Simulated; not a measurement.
# CH4SeSi2 at 2 levels of theory: results, times and hardware

CH4SeSi2 has 8 atoms, and is taken here as neutral and with spin multiplicity 1. A run at the r²SCAN-D4/def2-SVP level (102 basis functions) needed 3.6 s, on 1 thread of an Intel Xeon Platinum 8375C (Ice Lake). Every run below took under ten seconds.

Neighbour distances include: Si–Se 2.46 to 2.69 Å, C–Se 1.77 Å, Si–Si 2.31 Å, Si–H 1.51 Å. No bond of normal length joins CH2SeSi2, H and H, which come within 0.79 Å. Single points, computed with an electronic-structure code. Hardware for each run: 1 thread of an Intel Xeon Platinum 8375C (Ice Lake).
- r²SCAN-D4 (def2-SVP, 102 functions; no search from other starts): 3.6 s; energy −3020.22587 hartree
- HF (STO-3G, 45 functions): 0.61 s; energy −2984.19479 hartree

No ratio is drawn from the two times, since the runs differ in settings.

The r²SCAN-D4/def2-SVP run was launched with `dft run input.yaml --threads 1 --pin off --max-ram 2610MiB --events-out events.jsonl --progress --plain --runs-dir runs`.

Each time is the wall time of a single run on a shared host, where other jobs can slow it. The times of the program are those of a development build of December 2026. Unless noted, its times include a search for a lower state from other starts. Results belong to these settings; their convergence is not shown here.
